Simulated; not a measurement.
# How long does HSE06 take for KBa8Hf7O24?

The system is a supercell of composition KBa8Hf7O24 with a charge of −2 per cell. A run at the HSE06 level (40 atoms, 1×1×1 shifted k mesh) needed 22 s, on one NVIDIA GB200 GPU and 8 threads of an Arm Neoverse V2. Every run below took under a minute.

Cell: 40 atoms, edges of 8.315 Å, angles of 90°, 14.37 Å³ per atom. Single point with forces, populations and analysis of states, run with an electronic-structure code. Settings: plane waves to 420 eV with PAW; a 1×1×1 shifted k mesh; spin-polarised; symmetry off. HSE06 took 22 s on one NVIDIA GB200 GPU and 8 threads of an Arm Neoverse V2. Result: gap 0.51 eV, largest force 0.249 eV/Å, net moment 1.00 μB.

At one k point in this cell, the results of HSE06 may be off.

Starting cell: 40 atoms, edges of 8.315 Å, angles of 90°, 14.37 Å³ per atom. Its atoms' positions may differ from those above. Relaxation of the atoms, run with an electronic-structure code. Further output: populations. Settings: plane waves to 420 eV with PAW; a 1×1×1 shifted k mesh; spin-polarised; symmetry off. PBEsol took 17 s on one NVIDIA GB200 GPU and 8 threads of an Arm Neoverse V2. Result: gap 0.10 eV, net moment 1.00 μB.

The HSE06 run was launched with `dft run in.yaml --threads 8 --pin off --max-ram 118750MiB --runs-dir r --events-out ev --progress --plain --backend cuda --devices 0, --max-vram 170GiB`.

Each time is the wall time of a single run on a shared host, where other jobs can slow it. Other jobs may have used the GPU too. The times of the program are those of a development build of December 2026. With spin, its times can include a search for a lower state. Gaps lie between the cell's highest filled and lowest empty level on the k mesh. The 1×1×1 mesh is coarse, and a denser one would cost more. Results belong to these settings; their convergence is not shown here.
